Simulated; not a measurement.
CH2FLiOTe at 2 levels of theory: results, times and hardware

CH2FLiOTe has 7 atoms, and is taken here as neutral and with spin multiplicity 1. A run at the r²SCAN-D4/def2-SVP level (87 basis functions) finished in 6.0 s, on 1 thread of an Intel Xeon at 2.5 GHz (Skylake/Cascade Lake). Every run below took under ten seconds.

Neighbour distances include: C–Te 2.04 Å, Li–Te 3.15 Å, C–O 1.23 Å, Li–F 1.60 Å. Single points, run with an electronic-structure code. Each one ran with 1 thread of an Intel Xeon at 2.5 GHz (Skylake/Cascade Lake).

Method     Basis                    Energy (hartree)  Wall time  Notes
r²SCAN-D4  def2-SVP (87 functions)  −489.80853        6.0 s      no search from other starts; core potential
HF         STO-3G (49 functions)    −6764.90415       2.5 s

No cost ratio is given, since the runs differ in settings.

The r²SCAN-D4/def2-SVP run was launched with:
    dft run input.yaml --threads 1 --pin off --max-ram 2610MiB --events-out events.jsonl --progress --plain --runs-dir runs

Each time is the wall time of a single run on a shared host, where other jobs can slow it. The times of the program are those of a development build of December 2026. Unless noted, its times include a search for a lower state from other starts. Results belong to these settings; their convergence is not shown here.
